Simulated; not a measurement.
# MgSnO3: results and run times by method

The system is a crystal of composition MgSnO3. A run at the HSE06 level (5 atoms, 6×4×4 k mesh) took 13 min, on 1 thread of an Arm Neoverse V2.

Cell: 5 atoms, space group Amm2, edges of 3.126, 5.500 and 5.500 Å, angles of 64.5°, 90° and 90°, 17.06 Å³ per atom. Single points, computed with an electronic-structure code. Settings: no spin polarisation. Hardware for each run: 1 thread of an Arm Neoverse V2.
- PBE (plane waves to 420 eV with PAW; 10×6×6 mesh; also forces, stress, bands on a path, DOS, Bader charges and populations): 2.1 min; gap 1.82 eV, pressure 0.0 GPa, largest force 0.004 eV/Å
- r²SCAN (plane waves to 500 eV with PAW; 10×6×6 mesh; started from an earlier run; also analysis of states): 37 s; gap 2.34 eV
- HSE06 (plane waves to 420 eV with PAW; 6×4×4 mesh; also forces, stress, bands on a path, DOS and populations): 13 min; gap 3.45 eV, pressure −4.6 GPa, largest force 0.558 eV/Å

No ratio to PBE is drawn for r²SCAN or HSE06, since the runs differ in settings.

The HSE06 run was launched with `dft run input.yaml --threads 1 --pin off --max-ram 2560MiB --backend cpu --events-out ev --progress --plain --runs-dir out`.

Each time is the wall time of a single run on a host shared with other jobs, which makes it rough. The times of the program are those of a development build of December 2026. Gaps are read on the k mesh, which can miss the band edges. The results hold for the settings shown, and need not be converged.
